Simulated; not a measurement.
# MnIr at 4 levels of theory: results, times and hardware

The system is a crystal of composition MnIr. A relaxation of cell and atoms at the B3LYP level (2 atoms, 6×6×6 k mesh) finished in 6.8 min, on one NVIDIA H100 GPU and 2 threads of an AMD EPYC 7R13 (Zen 3).

Starting cell: 2 atoms, space group R-3m, edges of 4.507 Å, angles of 34.2°, 12.88 Å³ per atom. Relaxations of cell and atoms, run with an electronic-structure code. Settings: spin-polarised.

| Method | Basis | k mesh | Relaxed volume (Å³/atom) | Gap (eV) | Net moment (μB) | Wall time | Hardware | Notes |
| --- | --- | --- | --- | --- | --- | --- | --- | --- |
| PBE | PAW, 420 eV | 24×24×24 | 13.06 | none | 1.43 | 8.9 min | 1 thread, Intel Xeon Platinum 8259CL (Cascade Lake) | also populations and fields on a grid |
| r²SCAN | PAW, 500 eV | 12×12×12 | 13.95 | none | 3.49 | 7.5 min | 1 thread, AMD EPYC 7571 | also populations |
| B3LYP | PAW, 420 eV | 6×6×6 | 15.21 | none | 3.99 | 6.8 min | 1 × NVIDIA H100 + 2 threads, AMD EPYC 7R13 (Zen 3) |  |
| HSE06 | PAW, 420 eV | 6×6×6 | 14.96 | none | 5.01 | 3.1 min | 1 × NVIDIA H100 + 2 threads, AMD EPYC 7R13 (Zen 3) | also fields on a grid |

No ratio to PBE is drawn for r²SCAN, B3LYP or HSE06, since the runs differ in hardware and settings.

The r²SCAN run was launched with `dft run input.yaml --threads 1 --pin off --max-ram 2560MiB --backend cpu --events-out ev --progress --plain --runs-dir out`.

Each time is the wall time of a single run on a shared host, where other jobs can slow it. Other jobs may have used the GPU too. The program was a development build of December 2026, and later builds may differ in speed. With spin, its times can include a search for a lower state. The 6×6×6 mesh is coarse, and a denser one would cost more. Some runs may not have reached the lowest state. The results hold for the settings shown, and need not be converged.
